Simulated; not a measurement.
# The cost of calculations on CH6BSi

CH6BSi has 9 atoms, and is taken here with a charge of +1 and with spin multiplicity 1. A run at the CCSD(T)/def2-TZVPP level (188 basis functions) took 26 s, on 2 threads of an Arm Neoverse V1. Every run below took under a minute.

Neighbour distances include: Si–C 2.21 Å, B–Si 1.93 Å, B–C 1.65 Å, Si–H 1.70 Å. Single points, computed with an electronic-structure code. Settings: def2-TZVPP (188 functions). Each one ran with 2 threads of an Arm Neoverse V1.

| Method | Energy (hartree) | Correlation energy (hartree) | HOMO–LUMO gap (eV) | Wall time | Notes |
| --- | --- | --- | --- | --- | --- |
| PBE-D4 | −355.50920 | – | – | 1.9 s |  |
| r²SCAN-D4 | −355.68335 | – | – | 3.6 s |  |
| B3LYP-D4 | −355.79212 | – | – | 2.8 s |  |
| PBE0-D4 | −355.55014 | – | 6.91 | 2.5 s |  |
| ωB97M-V | −355.68975 | – | – | 8.0 s |  |
| CCSD(T) | −355.14309 | −0.46361 | – | 26 s | 7 frozen orbitals |

On like hardware and at like settings, r²SCAN-D4 took about 1.9 times as long as PBE-D4, ωB97M-V about 4.1 times and CCSD(T) about 13 times.

The CCSD(T) run was launched with `dft run in.yaml --threads 2 --pin off --events-out ev --progress --plain --max-ram 4352MiB`.

Times are wall-clock times, each measured once on a shared host, where other jobs can slow it. The program was a development build of December 2026, and later builds may differ in speed. Unless noted, its times include a search for a lower state from other starts. The results hold for the settings shown, and need not be converged.
